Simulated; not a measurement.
# What PBE and CCSD(T) cost for C3H7Li

C3H7Li has 11 atoms, and is taken here as neutral and with spin multiplicity 1. A run at the CCSD(T)/def2-TZVPP level (210 basis functions) finished in 59 s, on 2 threads of an AMD EPYC 7B13 (Zen 3). Every run below took under a minute.

Neighbour distances: C–C 1.51 Å, Li–C 1.86 to 2.30 Å, C–H 1.09 to 1.13 Å. Single points, computed with an electronic-structure code. Settings: def2-TZVPP (210 functions). Hardware for each run: 2 threads of an AMD EPYC 7B13 (Zen 3).
- PBE-D4: 1.9 s; energy −125.85801 hartree
- r²SCAN-D4: 3.6 s; energy −125.96692 hartree
- B3LYP-D4: 2.7 s; energy −126.07550 hartree
- PBE0-D4: 2.5 s; energy −125.88342 hartree, HOMO–LUMO gap 3.17 eV
- ωB97M-V: 7.5 s; energy −125.96365 hartree
- CCSD(T) (3 frozen orbitals): 59 s; energy −125.76350 hartree, correlation energy −0.65212 hartree

With matching settings and hardware, r²SCAN-D4 took about 1.9 times as long as PBE-D4, ωB97M-V about 3.9 times and CCSD(T) about 31 times.

The CCSD(T) run was launched with `dft run in.yaml --threads 2 --pin off --events-out ev --progress --plain --max-ram 4352MiB`.

Each time is the wall time of a single run on a shared host, where other jobs can slow it. The program was a development build of December 2026, and later builds may differ in speed. Unless noted, its times include a search for a lower state from other starts. Results belong to these settings; their convergence is not shown here.
